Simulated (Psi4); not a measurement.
# Timings for CH4FSb: HF, MP2 and more

CH4FSb (SMILES [CH3][SbH][F]) has 7 atoms, and is taken here as neutral and with spin multiplicity 1. A run at the MP2/def2-SVPD level (107 basis functions) finished in 25 s in Psi4, on 1 thread of an AMD EPYC 7571.

Neighbour distances: Sb–F 1.93 Å, C–Sb 2.14 Å, Sb–H 1.72 Å, C–H 1.09 Å. Single points, run with Psi4 1.11. Settings: def2-SVPD (107 functions); core potential.

| Method | Energy (hartree) | Correlation energy (hartree) | HOMO–LUMO gap (eV) | Dipole (D) | Wall time | Hardware | Notes |
| --- | --- | --- | --- | --- | --- | --- | --- |
| HF | −378.79399 | – | 11.56 | 3.03 | 9.9 s | 1 thread, AMD EPYC 7571 |  |
| ωB97M-V | −380.41662 | – | 10.09 | 2.81 | 2.0 min | 1 thread, Intel Xeon 6975P-C (Granite Rapids) |  |
| B2PLYP | −380.11795 | – | – | – | 15 s | 1 thread, Intel Xeon 6975P-C (Granite Rapids) | 6 frozen orbitals; density fitting for correlation |
| MP2 | −379.27842 | −0.48442 | – | – | 25 s | 1 thread, AMD EPYC 7571 | 6 frozen orbitals |

No ratio to HF is drawn for ωB97M-V, B2PLYP or MP2, since the runs differ in hardware or settings.

The MP2 run was launched with `python job.py`.

Times are wall-clock times, each measured once on a host shared with other jobs, which makes it rough. The results hold for the settings shown, and need not be converged.
